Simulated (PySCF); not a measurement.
# C7H12: results and run times by method

C7H12 (SMILES CC1(C)C=CCC1) has 19 atoms, and is taken here as neutral and with spin multiplicity 1. An NMR calculation at the PBE0/6-311G** level (198 basis functions) finished in 20 s in PySCF, on 1 thread of an AMD EPYC 9R14 (Zen 4).

Neighbour distances: C–C 1.32 to 1.55 Å, C–H 1.08 to 1.09 Å. NMR calculations, run with PySCF 2.14.0 (with in-house routines). Settings: density fitting.

| Method | Basis | Mean C shielding (ppm) | Mean H shielding (ppm) | HOMO–LUMO gap (eV) | Wall time | Hardware | Notes |
| --- | --- | --- | --- | --- | --- | --- | --- |
| HCTH407 | 6-31G (87 functions) | 134.3 | 30.63 | 5.69 | 17 s | 1 thread, Arm Neoverse V1 |  |
| B97-2 | 6-31++G** (198 functions) | 134.8 | 29.71 | 6.62 | 20 s | 1 thread, AMD EPYC 9R14 (Zen 4) | also field gradients |
| PBE0 | 6-311G** (198 functions) | 123.3 | 29.81 | 7.62 | 20 s | 1 thread, AMD EPYC 9R14 (Zen 4) | also field gradients |

No ratio to HCTH407/6-31G is drawn for B97-2/6-31++G** or PBE0/6-311G**, since the runs differ in hardware and settings.

Each time is the wall time of a single run on a host shared with other jobs, which makes it rough. The results hold for the settings shown, and need not be converged.
